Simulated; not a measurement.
# Li32B2H30 at 2 levels of theory: results, times and hardware

The system is a supercell of composition Li32B2H30. A run at the r²SCAN level (64 atoms, 1×1×1 shifted k mesh) finished in 4.6 s, on 8 threads of an AMD EPYC 9R45 (Zen 5). Every run below took under a minute.

Starting cell: 64 atoms, edges of 7.960 Å, angles of 90°, 7.88 Å³ per atom. Relaxation of the atoms, computed with an electronic-structure code. Further output: populations and fields on a grid. Settings: plane waves to 420 eV with PAW; a 1×1×1 shifted k mesh; no spin polarisation; symmetry off. PBEsol took 25 s on 8 threads of an AMD EPYC 9R45 (Zen 5). Result: gap 1.82 eV.

Cell: 64 atoms, edges of 7.960 Å, angles of 90°, 7.88 Å³ per atom. Its atoms' positions may differ from those above. Single point with forces, populations and analysis of states, run with an electronic-structure code. Settings: plane waves to 500 eV with PAW; a 1×1×1 shifted k mesh; no spin polarisation; symmetry off. r²SCAN took 4.6 s on 8 threads of an AMD EPYC 9R45 (Zen 5). Result: gap 0.52 eV, largest force 0.059 eV/Å.

The r²SCAN run was launched with `dft run in.yaml --threads 8 --pin off --max-ram 13300MiB --runs-dir r --events-out ev --progress --plain`.

Each time is the wall time of a single run on a host shared with other jobs, which makes it rough. The program was a development build of December 2026, and later builds may differ in speed. Gaps lie between the cell's highest filled and lowest empty level on the k mesh. The 1×1×1 mesh is coarse, and a denser one would cost more. Results belong to these settings; their convergence is not shown here.
